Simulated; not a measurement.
# What PBE and RPA@PBE cost for CuBr2

CuBr2 has 3 atoms, and is taken here with a charge of −1 and with spin multiplicity 3, which need not be its ground state. A run at the RPA@PBE/def2-TZVPD level (162 basis functions) took 6.0 s, on 4 threads of an Arm Neoverse V1, building on an earlier run.

Neighbour distances: Cu–Br 2.40 Å. Single points, computed with an electronic-structure code. Settings: def2-TZVPD (162 functions); unrestricted; no search from other starts; started from an earlier run. Each one ran with 4 threads of an Arm Neoverse V1.

| Method | Energy (hartree) | Correlation energy (hartree) | Wall time | Notes |
| --- | --- | --- | --- | --- |
| PBE-D4 | −6787.94060 | – | 3.6 s |  |
| revPBE-D4 | −6788.41706 | – | 3.6 s |  |
| B97M-V | −6787.68345 | – | 14 s |  |
| r²SCAN-D4 | −6788.91585 | – | 10 s |  |
| HF | −6783.92832 | – | 5.5 s |  |
| PBE0-D4 | −6788.11002 | – | 9.5 s |  |
| ωB97X-V | −6788.30263 | – | 20 s |  |
| B2PLYP | −6787.86218 | – | 15 s | 27 frozen orbitals |
| MP2 | −6784.81317 | −0.88485 | 6.0 s | 27 frozen orbitals |
| RPA@PBE | −6785.14885 | −1.37149 | 6.0 s | 27 frozen orbitals |

No ratio to PBE-D4 is drawn for the higher levels, because of a start from an earlier run. The highest filled level lies above zero in at least one run, where the extra charge is then held only by the finite basis.

The RPA@PBE run was launched with `dft run in.yaml --threads 4 --pin off --events-out ev --progress --plain --max-ram 3916MiB`.

Each time is the wall time of a single run on a host shared with other jobs, which makes it rough. The times of the program are those of a development build of December 2026. The results hold for the settings shown, and need not be converged.
